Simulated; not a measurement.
# The cost of calculations on ZnB15P15

The system is a supercell of composition ZnB15P15 with a charge of +2 per cell. A run at the HSE06 level (31 atoms, 1×1×1 shifted k mesh) finished in 43 s, on 8 threads of an Arm Neoverse V1, building on an earlier run. Every run below took under a minute.

Cell: 31 atoms, edges of 7.878 Å, angles of 109.5°, 12.14 Å³ per atom. Single points with forces, computed with an electronic-structure code. Settings: a 1×1×1 shifted k mesh; spin-polarised; total moment held. Each run used 8 threads of an Arm Neoverse V1.

| Method | Basis | Gap (eV) | Largest force (eV/Å) | Net moment (μB) | Wall time | Notes |
| --- | --- | --- | --- | --- | --- | --- |
| LDA | PAW (an earlier set), 420 eV | 0.22 | 0.075 | 2.00 | 4.0 s |  |
| PBE | PAW (an earlier set), 550 eV | 0.30 | 0.011 | 2.00 | 5.8 s |  |
| r²SCAN | PAW (an earlier set), 500 eV | 0.51 | 0.133 | 2.00 | 9.8 s |  |
| HSE06 | PAW (an earlier set), 420 eV | – | 0.269 | – | 43 s | started from an earlier run; also populations, field gradients and analysis of states |

No ratio to PBE is drawn for r²SCAN or HSE06, since the runs differ in settings. At one k point in this cell, the results of HSE06 may be off.

The HSE06 run was launched with `dft run input.yaml --threads 8 --pin off --max-ram 19783MiB --backend cpu --events-out ev --progress --plain --runs-dir out`.

Each time is the wall time of a single run on a shared host, where other jobs can slow it. The program was a development build of December 2026, and later builds may differ in speed. With spin, its times can include a search for a lower state. Gaps lie between the cell's highest filled and lowest empty level on the k mesh. The 1×1×1 mesh is coarse, and a denser one would cost more. Results belong to these settings; their convergence is not shown here.
